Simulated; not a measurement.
# What PBE and CCSD(T) cost for SiClF2

SiClF2 has 4 atoms, and is taken here with a charge of −1 and with spin multiplicity 1. A run at the CCSD(T)/def2-TZVPPD level (179 basis functions) finished in 21 s, on 2 threads of an Arm Neoverse V1.

Neighbour distances: Si–Cl 2.26 Å, Si–F 1.66 Å. Single points, computed with an electronic-structure code. Settings: def2-TZVPPD (179 functions). Hardware for each run: 2 threads of an Arm Neoverse V1.
- PBE-D4: 1.6 s; energy −949.20478 hartree
- r²SCAN-D4: 4.2 s; energy −949.58452 hartree
- B3LYP-D4: 3.3 s; energy −949.76622 hartree
- PBE0-D4: 2.9 s; energy −949.26069 hartree, HOMO–LUMO gap 5.25 eV
- ωB97M-V: 9.0 s; energy −949.64418 hartree
- CCSD(T) (12 frozen orbitals): 21 s; energy −948.49710 hartree, correlation energy −0.86773 hartree

At the same numerical settings on the same kind of machine, r²SCAN-D4 took about 2.6 times as long as PBE-D4, ωB97M-V about 5.5 times and CCSD(T) about 12 times.

The CCSD(T) run was launched with `dft run in.yaml --threads 2 --pin off --events-out ev --progress --plain --max-ram 4352MiB`.

Each time is the wall time of a single run on a host shared with other jobs, which makes it rough. The program was a development build of December 2026, and later builds may differ in speed. Unless noted, its times include a search for a lower state from other starts. Results belong to these settings; their convergence is not shown here.
